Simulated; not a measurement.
# Timings for CH3BBrMg: HF and r²SCAN

CH3BBrMg has 7 atoms, and is taken here as neutral and with spin multiplicity 2. A run at the r²SCAN-D4/def2-SVP level (93 basis functions) needed 5.4 s, on 2 threads of an Arm Neoverse V1. Every run below took under ten seconds.

Neighbour distances include: Mg–Br 2.61 Å, B–Br 2.15 Å, Mg–C 2.05 Å, Mg–B 2.76 Å. Single points, computed with an electronic-structure code. Settings: unrestricted. Each one ran with 2 threads of an Arm Neoverse V1.
- r²SCAN-D4 (def2-SVP, 93 functions; no search from other starts): 5.4 s; energy −2838.43195 hartree
- HF (STO-3G, 40 functions): 0.59 s; energy −2805.27117 hartree

No cost ratio is given, since the runs differ in settings. ⟨S²⟩ of the unrestricted determinant reaches 1.17, against 0.75 for a pure spin state.

The r²SCAN-D4/def2-SVP run was launched with `dft run input.yaml --threads 2 --pin off --max-ram 4350MiB --events-out events.jsonl --progress --plain --runs-dir runs`.

Times are wall-clock times, each measured once on a host shared with other jobs, which makes it rough. The times of the program are those of a development build of December 2026. Unless noted, its times include a search for a lower state from other starts. The results hold for the settings shown, and need not be converged.
